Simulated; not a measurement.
# Timings for C8H20N4O2Ti: PBE and PBE0

C8H20N4O2Ti has 35 atoms, and is taken here with a charge of −1 and with spin multiplicity 2. A run at the PBE0-D4/def2-TZVP level (599 basis functions) finished in 4.9 s, on one NVIDIA H100 GPU and 2 threads of an AMD EPYC 7R13 (Zen 3), building on an earlier run.

Neighbour distances include: Ti–O 1.88 to 1.92 Å, Ti–N 2.15 to 2.27 Å, Ti–C 2.58 to 2.95 Å, C–O 1.38 Å. Single points, run with an electronic-structure code. Settings: def2-TZVP (599 functions); unrestricted; no search from other starts; density fitting; started from an earlier run. Hardware for each run: one NVIDIA H100 GPU and 2 threads of an AMD EPYC 7R13 (Zen 3).

| Method | Energy (hartree) | Wall time |
| --- | --- | --- |
| PBE-D4 | −1535.21874 | 6.5 s |
| PBE0-D4 | −1535.26402 | 4.9 s |

No ratio is drawn from the two times, because of a start from an earlier run. The highest filled level lies above zero in at least one run, where the extra charge is then held only by the finite basis.

The PBE0-D4 run was launched with `dft run in.yaml --threads 2 --pin off --events-out ev --progress --plain --max-ram 31744MiB --backend cuda --devices 0, --max-vram 18GiB`.

Each time is the wall time of a single run on a shared host, where other jobs can slow it. Other jobs may have used the GPU too. The times of the program are those of a development build of December 2026. Results belong to these settings; their convergence is not shown here.
